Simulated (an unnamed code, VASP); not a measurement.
# What r²SCAN cost for Al17N18

The system is a supercell of composition Al17N18 with a charge of −1 per cell. A run at the r²SCAN level (35 atoms, 3×3×4 k mesh) finished in 84 min in VASP, with 1 MPI rank on an Intel Xeon (Emerald Rapids).

Starting cell: 35 atoms, edges of 7.343 Å, angles of 79°, 10.76 Å³ per atom. Relaxation of the atoms, run with the unnamed code. Further output: populations and fields on a grid. Settings: plane waves to 420 eV with PAW; a 2×2×2 shifted k mesh; spin-polarised; PBEsol. Result: gap 0.20 eV, net moment 2.00 μB.

Another structure of this composition: 35 atoms, edges of 9.252, 9.252 and 4.981 Å, angles of 90°, 90° and 120°, 10.55 Å³ per atom. Single point with forces, stress, populations and fields on a grid, run with VASP 6.6.1. Settings: plane waves to 580 eV with PAW (Al, N); a 3×3×4 k mesh; spin-polarised. r²SCAN took 84 min with 1 MPI rank on an Intel Xeon (Emerald Rapids). Result: no gap, largest force 0.728 eV/Å, net moment 2.00 μB.

The forces show that the atoms are well away from equilibrium. The time of r²SCAN includes a first step with PBE, which took 30 min.

Each step of the r²SCAN run was launched with `mpirun -np 1 vasp_std > vasp.out`.

Times are wall-clock times, each measured once on a shared host, where other jobs can slow it. The unnamed code was a development build of December 2026. Gaps lie between the cell's highest filled and lowest empty level on the k mesh. Results belong to these settings; their convergence is not shown here.
